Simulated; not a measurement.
# Timings for C4H7FO2S: HF and r²SCAN

C4H7FO2S (SMILES O=S1OCCCC1F) has 15 atoms, and is taken here as neutral and with spin multiplicity 1. A run at the r²SCAN-D4/def2-SVP level (151 basis functions) needed 2.3 s, on 4 threads of an Arm Neoverse V1. Every run below took under ten seconds.

Neighbour distances include: S–O 1.43 to 1.67 Å, C–S 1.91 Å, C–F 1.37 Å, C–O 1.40 Å. Single points, computed with an electronic-structure code. Each one ran with 4 threads of an Arm Neoverse V1.
- r²SCAN-D4 (def2-SVP, 151 functions; no search from other starts): 2.3 s; energy −804.37948 hartree
- HF (STO-3G, 51 functions): 0.24 s; energy −792.41013 hartree

No cost ratio is given, since the runs differ in settings.

The r²SCAN-D4/def2-SVP run was launched with `dft run input.yaml --threads 4 --pin off --max-ram 7830MiB --events-out events.jsonl --progress --plain --runs-dir runs`.

Times are wall-clock times, each measured once on a host shared with other jobs, which makes it rough. The times of the program are those of a development build of December 2026. Unless noted, its times include a search for a lower state from other starts. The results hold for the settings shown, and need not be converged.
